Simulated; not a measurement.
# CH7GeNO: results and run times by method

CH7GeNO has 11 atoms, and is taken here with a charge of +1 and with spin multiplicity 2. A run at the CAM-B3LYP-D4/cc-pVTZ-DK level (231 basis functions) finished in 13 s, on 4 threads of an Intel Xeon Platinum 8581C (Emerald Rapids). Every run below took under a minute.

Neighbour distances include: Ge–O 1.78 Å, Ge–N 1.84 Å, Ge–C 1.94 Å, Ge–H 1.54 Å. Single points, computed with an electronic-structure code. Settings: unrestricted. Each run used 4 threads of an Intel Xeon Platinum 8581C (Emerald Rapids).

| Method | Basis | Energy (hartree) | Wall time | Notes |
| --- | --- | --- | --- | --- |
| SVWN5 | x2c-TZVPPall (239 functions) | −2266.30544 | 3.3 s |  |
| CAM-B3LYP-D4 | cc-pVTZ-DK (231 functions) | −2271.03234 | 13 s | also forces |

No ratio is drawn from the two times, since the runs differ in settings.

The CAM-B3LYP-D4/cc-pVTZ-DK run was launched with `dft run in.yaml --threads 4 --pin off --events-out ev --progress --plain --max-ram 10444MiB`.

Each time is the wall time of a single run on a shared host, where other jobs can slow it. The program was a development build of December 2026, and later builds may differ in speed. Unless noted, its times include a search for a lower state from other starts. The results hold for the settings shown, and need not be converged.
